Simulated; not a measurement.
# The cost of calculations on CH3SSi

CH3SSi has 6 atoms, and is taken here as neutral and with spin multiplicity 2. A run at the CCSD(T)/def2-TZVPP level (157 basis functions) finished in 1.7 min, on 2 threads of an Arm Neoverse N1. Every run below took under five minutes.

Neighbour distances: C–S 1.66 Å, Si–C 1.77 Å, Si–H 1.47 to 1.48 Å, C–H 1.09 Å. Single points, run with an electronic-structure code. Settings: def2-TZVPP (157 functions); unrestricted. Each run used 2 threads of an Arm Neoverse N1.
- PBE-D4: 8.0 s; energy −727.18672 hartree
- r²SCAN-D4: 19 s; energy −727.47792 hartree
- B3LYP-D4: 8.5 s; energy −727.60391 hartree
- PBE0-D4: 8.5 s; energy −727.24588 hartree
- ωB97M-V: 29 s; energy −727.48466 hartree
- CCSD(T) (11 frozen orbitals): 1.7 min; energy −726.53948 hartree, correlation energy −0.49246 hartree

No ratio to PBE-D4 is drawn for the higher levels, because of different settings or searches for a lower state. ⟨S²⟩ of the unrestricted determinant reaches 0.99, against 0.75 for a pure spin state.

The CCSD(T) run was launched with `dft run in.yaml --threads 2 --pin off --events-out ev --progress --plain --max-ram 4352MiB`.

Times are wall-clock times, each measured once on a shared host, where other jobs can slow it. The times of the program are those of a development build of December 2026. Unless noted, its times include a search for a lower state from other starts. The results hold for the settings shown, and need not be converged.
